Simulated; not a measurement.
# What PBE and B3LYP cost for C4H14Si4

C4H14Si4 has 22 atoms, and is taken here with a charge of −1 and with spin multiplicity 2. A run at the B3LYP-D4/def2-SVP level (198 basis functions) needed 12 s, on 4 threads of an Arm Neoverse V2, building on an earlier run. Every run below took under a minute.

Neighbour distances: Si–C 1.90 to 1.91 Å, Si–H 1.51 Å, C–H 1.11 Å. Single points, computed with an electronic-structure code. Settings: def2-SVP (198 functions); unrestricted; no search from other starts. Each run used 4 threads of an Arm Neoverse V2.
- PBE-D4 (started from an earlier run): 8.5 s; energy −1317.54343 hartree
- B3LYP-D4 (started from an earlier run): 12 s; energy −1318.46949 hartree
- PBE0-D4: 20 s; energy −1317.69284 hartree

No ratio to PBE-D4 is drawn for B3LYP-D4 or PBE0-D4, because of different settings or a start from an earlier run. The highest filled level lies above zero in at least one run, where the extra charge is then held only by the finite basis.

The B3LYP-D4 run was launched with `dft run in.yaml --threads 4 --pin off --events-out ev --progress --plain --max-ram 4787MiB`.

Times are wall-clock times, each measured once on a shared host, where other jobs can slow it. The program was a development build of December 2026, and later builds may differ in speed. Results belong to these settings; their convergence is not shown here.
